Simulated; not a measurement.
# C2H5InO: results and run times by method

C2H5InO has 9 atoms, and is taken here as neutral and with spin multiplicity 1. A run at the r²SCAN-D4/def2-SVP level (93 basis functions) finished in 2.0 s, on 2 threads of an Arm Neoverse V1. Every run below took under ten seconds.

Neighbour distances include: In–O 2.58 Å, In–C 2.39 Å, C–O 1.45 Å, C–C 1.52 Å. Single points, run with an electronic-structure code. Each run used 2 threads of an Arm Neoverse V1.
- r²SCAN-D4 (def2-SVP, 93 functions; no search from other starts; core potential): 2.0 s; energy −344.42544 hartree
- HF (STO-3G, 47 functions): 0.36 s; energy −5834.38979 hartree

No ratio is drawn from the two times, since the runs differ in settings.

The r²SCAN-D4/def2-SVP run was launched with `dft run input.yaml --threads 2 --pin off --max-ram 4350MiB --events-out events.jsonl --progress --plain --runs-dir runs`.

Times are wall-clock times, each measured once on a host shared with other jobs, which makes it rough. The program was a development build of December 2026, and later builds may differ in speed. Unless noted, its times include a search for a lower state from other starts. Results belong to these settings; their convergence is not shown here.
